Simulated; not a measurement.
Timings for C4H8O2: PBE, CCSD(T) and more

C4H8O2 has 14 atoms, and is taken here with a charge of +1 and with spin multiplicity 2. A run at the CCSD(T)/def2-TZVPP level (298 basis functions) finished in 16 s, on one NVIDIA H100 GPU and 2 threads of an AMD EPYC 7R13 (Zen 3). Every run below took under a minute.

Neighbour distances: C–O 1.34 to 1.41 Å, C–C 1.34 Å, C–H 1.08 to 1.09 Å. Single points, run with an electronic-structure code. Settings: unrestricted. Each run used one NVIDIA H100 GPU and 2 threads of an AMD EPYC 7R13 (Zen 3).

Method     Basis                       Energy (hartree)  Correlation energy (hartree)  Wall time  Notes
PBE-D4     def2-TZVPP (298 functions)  −307.11011        –                             2.5 s
r²SCAN-D4  def2-TZVPP (298 functions)  −307.30767        –                             2.6 s
B3LYP-D4   def2-TZVPP (298 functions)  −307.49070        –                             2.0 s
PBE0-D4    def2-TZVPP (298 functions)  −307.12382        –                             2.1 s
ωB97M-V    def2-TZVPP (298 functions)  −307.34056        –                             3.5 s
B2PLYP     def2-TZVPP (298 functions)  −307.22399        –                             2.8 s      6 frozen orbitals
MP2        def2-QZVPP (582 functions)  −306.86036        −1.17329                      4.5 s      6 frozen orbitals
CCSD(T)    def2-TZVPP (298 functions)  −306.86028        −1.18731                      16 s       6 frozen orbitals

No ratio to PBE-D4/def2-TZVPP is drawn for the higher levels, because of different settings or searches for a lower state.

The CCSD(T)/def2-TZVPP run was launched with:
    dft run in.yaml --threads 2 --pin off --events-out ev --progress --plain --max-ram 22528MiB --backend cuda --devices 0, --max-vram 18GiB

Times are wall-clock times, each measured once on a host shared with other jobs, which makes it rough. Other jobs may have used the GPU too. The times of the program are those of a development build of December 2026. Unless noted, its times include a search for a lower state from other starts. The results hold for the settings shown, and need not be converged.
